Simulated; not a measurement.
# BSn23O47: results and run times by method

The system is a supercell of composition BSn23O47 with a charge of −1 per cell. A run at the HSE06 level (71 atoms, 1×1×1 k mesh) finished in 56 s, on 8 threads of an Intel Xeon Platinum 8559C (Emerald Rapids), building on an earlier run. Every run below took under a minute.

Cell: 71 atoms, edges of 9.655, 9.655 and 9.714 Å, angles of 90°, 12.75 Å³ per atom. Single points with forces, computed with an electronic-structure code. Settings: a 1×1×1 k mesh; no spin polarisation. Each one ran with 8 threads of an Intel Xeon Platinum 8559C (Emerald Rapids).

| Method | Basis | Gap (eV) | Largest force (eV/Å) | Wall time | Notes |
| --- | --- | --- | --- | --- | --- |
| PBE | PAW (an earlier set), 420 eV | 2.19 | 0.032 | 2.2 s | started from an earlier run |
| r²SCAN | PAW (an earlier set), 500 eV | 2.13 | 0.394 | 8.0 s |  |
| HSE06 | PAW (an earlier set), 420 eV | 2.41 | 0.573 | 56 s | started from an earlier run; also populations and analysis of states |

No ratio to PBE is drawn for r²SCAN or HSE06, since the runs differ in settings. From PBE to HSE06 the gap goes from 2.19 to 2.41 eV. At one k point in this cell, the results of HSE06 may be off.

The HSE06 run was launched with `dft run input.yaml --threads 8 --pin off --max-ram 19783MiB --backend cpu --events-out ev --progress --plain --runs-dir out`.

Times are wall-clock times, each measured once on a shared host, where other jobs can slow it. The times of the program are those of a development build of December 2026. Gaps lie between the cell's highest filled and lowest empty level on the k mesh. The results hold for the settings shown, and need not be converged.
